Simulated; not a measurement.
# GaSnH5O2 at 2 levels of theory: results, times and hardware

GaSnH5O2 has 9 atoms, and is taken here as neutral and with spin multiplicity 1. A run at the r²SCAN-D4/def2-SVP level (111 basis functions) needed 2.1 s, on 2 threads of an Arm Neoverse V1.

Neighbour distances include: Ga–Sn 3.11 Å, Sn–O 2.56 Å, Ga–O 1.70 to 1.76 Å, Sn–H 1.77 Å. Single points, computed with an electronic-structure code. Each run used 2 threads of an Arm Neoverse V1.
- r²SCAN-D4 (def2-SVP, 111 functions; no search from other starts; core potential): 2.1 s; energy −2292.25033 hartree
- HF (STO-3G, 60 functions): 0.72 s; energy −8014.74493 hartree

No cost ratio is given, since the runs differ in settings.

The r²SCAN-D4/def2-SVP run was launched with `dft run input.yaml --threads 2 --pin off --max-ram 4350MiB --events-out events.jsonl --progress --plain --runs-dir runs`.

Each time is the wall time of a single run on a shared host, where other jobs can slow it. The program was a development build of December 2026, and later builds may differ in speed. Unless noted, its times include a search for a lower state from other starts. Results belong to these settings; their convergence is not shown here.
